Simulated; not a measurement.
C5H2N2O2: results and run times by method

C5H2N2O2 (SMILES N#Cc1cnoc1C=O) has 11 atoms, and is taken here as neutral and with spin multiplicity 1. A run at the r²SCAN-D4/def2-SVP level (136 basis functions) needed 2.0 s, on 4 threads of an Arm Neoverse V1.

Neighbour distances include: N–O 1.34 Å, C–O 1.20 to 1.34 Å, C–N 1.15 to 1.30 Å, C–C 1.39 to 1.47 Å. Single points, computed with an electronic-structure code. Hardware for each run: 4 threads of an Arm Neoverse V1.

Method     Basis                     Energy (hartree)  Wall time  Notes
r²SCAN-D4  def2-SVP (136 functions)  −451.01218        2.0 s      no search from other starts
HF         STO-3G (47 functions)     −443.25828        0.22 s

No cost ratio is given, since the runs differ in settings.

The r²SCAN-D4/def2-SVP run was launched with:
    dft run input.yaml --threads 4 --pin off --max-ram 7830MiB --events-out events.jsonl --progress --plain --runs-dir runs

Each time is the wall time of a single run on a shared host, where other jobs can slow it. The program was a development build of December 2026, and later builds may differ in speed. Unless noted, its times include a search for a lower state from other starts. Results belong to these settings; their convergence is not shown here.
